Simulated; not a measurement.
# The cost of calculations on AgB

AgB has 2 atoms, and is taken here as neutral and with spin multiplicity 1. A run at the CCSDT(Q)/def2-TZVPP level (87 basis functions) finished in 17 s, on one NVIDIA H100 GPU and 2 threads of an AMD EPYC 7R13 (Zen 3).

Neighbour distances: Ag–B 2.08 Å. Single points, computed with an electronic-structure code. Settings: def2-TZVPP (87 functions); core potential.

| Method | Energy (hartree) | Correlation energy (hartree) | Dipole (D) | Wall time | Hardware | Notes |
| --- | --- | --- | --- | --- | --- | --- |
| BLYP | −171.67591 | – | – | 16 s | 1 thread, AMD EPYC 7R13 (Zen 3) | unrestricted |
| PBE | −171.68040 | – | – | 16 s | 1 thread, AMD EPYC 7R13 (Zen 3) | unrestricted |
| r²SCAN | −171.73441 | – | 1.41 | 18 s | 1 thread, AMD EPYC 7R13 (Zen 3) | unrestricted; also forces |
| HF | −170.65976 | – | – | 6.0 s | 1 thread, AMD EPYC 7R13 (Zen 3) | unrestricted |
| B3LYP | −171.76116 | – | – | 8.5 s | 1 thread, AMD EPYC 7R13 (Zen 3) | unrestricted |
| PBE0 | −171.65355 | – | 1.69 | 9.5 s | 1 thread, AMD EPYC 7R13 (Zen 3) | unrestricted; also forces |
| ωB97M-V | −171.61694 | – | 2.10 | 21 s | 1 thread, AMD EPYC 7R13 (Zen 3) | unrestricted; also forces |
| B2PLYP | −171.50473 | – | – | 12 s | 1 thread, AMD EPYC 7R13 (Zen 3) | 5 frozen orbitals; unrestricted |
| RPA@PBE | −171.31183 | −0.70406 | – | 19 s | 1 thread, AMD EPYC 7R13 (Zen 3) | 5 frozen orbitals; unrestricted |
| CCSD(T) | −171.14823 | −0.50284 | – | 17 s | 1 thread, AMD EPYC 7R13 (Zen 3) | 5 frozen orbitals; also forces |
| CCSDT(Q) | −171.14856 | −0.50317 | – | 17 s | 1 × NVIDIA H100 + 2 threads, AMD EPYC 7R13 (Zen 3) | 5 frozen orbitals |

No ratio to PBE is drawn for the higher levels, because of different hardware or settings or searches for a lower state. ⟨S²⟩ of the unrestricted determinant reaches 0.81, against 0.00 for a pure spin state. CCSDT(Q) lies 0.33 millihartree below CCSD(T). A busy host probably lengthened several of these runs.

The CCSDT(Q) run was launched with `dft run in.yaml --threads 2 --pin off --events-out ev --progress --plain --max-ram 16896MiB --backend cuda --devices 0, --max-vram 18GiB`.

Each time is the wall time of a single run on a host shared with other jobs, which makes it rough. Other jobs may have used the GPU too. The times of the program are those of a development build of December 2026. Unless noted, its times include a search for a lower state from other starts. Results belong to these settings; their convergence is not shown here.
